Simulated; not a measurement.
Sn4O8 at 5 levels of theory: results, times and hardware

Sn4O8 has 12 atoms, and is taken here with a charge of −1 and with spin multiplicity 2. A run at the MP2/def2-SVPD level (312 basis functions) finished in 64 s, on 4 threads of an Arm Neoverse V2, building on an earlier run. Every run below took under five minutes.

Neighbour distances: Sn–Sn 3.27 to 3.42 Å, Sn–O 2.07 to 2.39 Å, O–O 1.34 to 1.46 Å. Single points, computed with an electronic-structure code. Settings: unrestricted; no search from other starts. Hardware for each run: 4 threads of an Arm Neoverse V2.

Method     Basis                      Energy (hartree)  Correlation energy (hartree)  Wall time  Notes
PBE-D4     def2-SVPD (312 functions)  −1458.15166       –                             17 s       core potential; started from an earlier run
r²SCAN-D4  def2-SVP (216 functions)   −1458.68656       –                             23 s       core potential; started from an earlier run; also forces
HF         STO-3G (148 functions)     −24443.98852      –                             27 s
PBE0-D4    def2-SVPD (312 functions)  −1458.09009       –                             38 s       core potential; started from an earlier run
MP2        def2-SVPD (312 functions)  −1453.87968       −2.04021                      64 s       24 frozen orbitals; core potential; started from an earlier run

No ratio to PBE-D4/def2-SVPD is drawn for r²SCAN-D4/def2-SVP, PBE0-D4/def2-SVPD or MP2/def2-SVPD, because of different settings or a start from an earlier run. The highest filled level lies above zero in at least one run, where the extra charge is then held only by the finite basis.

The MP2/def2-SVPD run was launched with:
    dft run in.yaml --threads 4 --pin off --events-out ev --progress --plain --max-ram 6963MiB

Each time is the wall time of a single run on a host shared with other jobs, which makes it rough. The program was a development build of December 2026, and later builds may differ in speed. Results belong to these settings; their convergence is not shown here.
